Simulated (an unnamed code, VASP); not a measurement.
# Cd7Zn3Te10 at 2 levels of theory: results, times and hardware

The system is an interface cell of composition Cd7Zn3Te10. A run at the HSE06+SOC level (20 atoms, 4×4×1 k mesh) needed 3.0 min in the unnamed code, on one NVIDIA GB300 GPU and 8 threads of an Arm Neoverse V2.

Cell: 20 atoms, edges of 4.589, 4.589 and 31.034 Å, angles of 90°. Single point with forces, populations and analysis of states, computed with the unnamed code. Settings: plane waves to 420 eV with PAW; a 4×4×1 k mesh; noncollinear spin. HSE06+SOC took 3.0 min on one NVIDIA GB300 GPU and 8 threads of an Arm Neoverse V2. Result: gap 1.37 eV, largest force 0.026 eV/Å.

Another structure of this composition: 20 atoms, edges of 4.589, 4.589 and 31.335 Å, angles of 90°. Single point with forces and stress, run with VASP 6.6.1. Settings: plane waves to 400 eV with PAW (Cd, Te, Zn); a 4×4×1 k mesh; no spin polarisation; RPBE with 1 MPI rank on an Intel Xeon. Result: gap 0.84 eV, largest force 1.094 eV/Å.

The forces show that the atoms are well away from equilibrium.

The HSE06+SOC run was launched with `dft run in.yaml --threads 8 --pin off --max-ram 118750MiB --runs-dir r --events-out ev --progress --plain --backend cuda --devices 0,`.

Times are wall-clock times, each measured once on a shared host, where other jobs can slow it. Other jobs may have used the GPU too. The times of the unnamed code are those of a development build of December 2026. With spin, its times can include a search for a lower state. Gaps lie between the cell's highest filled and lowest empty level on the k mesh. The results hold for the settings shown, and need not be converged.
